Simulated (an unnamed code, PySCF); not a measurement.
# The cost of calculations on C2HFN2O

C2HFN2O (SMILES Fc1conn1) has 7 atoms, and is taken here as neutral and with spin multiplicity 1.

Neighbour distances include: C–F 1.31 Å, N–O 1.36 Å, C–O 1.33 Å, N–N 1.25 Å. Single points, computed with the unnamed code. Each one ran with 2 threads of an Arm Neoverse V2.

| Method | Basis | Energy (hartree) | Wall time | Notes |
| --- | --- | --- | --- | --- |
| r²SCAN-D4 | def2-SVP (89 functions) | −360.83918 | 1.1 s | no search from other starts |
| HF | STO-3G (31 functions) | −354.67925 | 0.10 s |  |

No cost ratio is given, since the runs differ in settings.

Neighbour distances include: C–F 1.31 Å, N–O 1.36 Å, C–O 1.33 Å, N–N 1.25 Å. NMR calculation with field gradients, computed with PySCF 2.14.0 (with in-house routines). Settings: pcSseg-1 (107 functions); density fitting; PBE0. Result: mean C shielding 32.8 ppm, mean H shielding 23.10 ppm, HOMO–LUMO gap 6.82 eV.

The r²SCAN-D4/def2-SVP run was launched with `dft run input.yaml --threads 2 --pin off --max-ram 4350MiB --events-out events.jsonl --progress --plain --runs-dir runs`.

Times are wall-clock times, each measured once on a host shared with other jobs, which makes it rough. The times of the unnamed code are those of a development build of December 2026. Unless noted, its times include a search for a lower state from other starts. The results hold for the settings shown, and need not be converged.
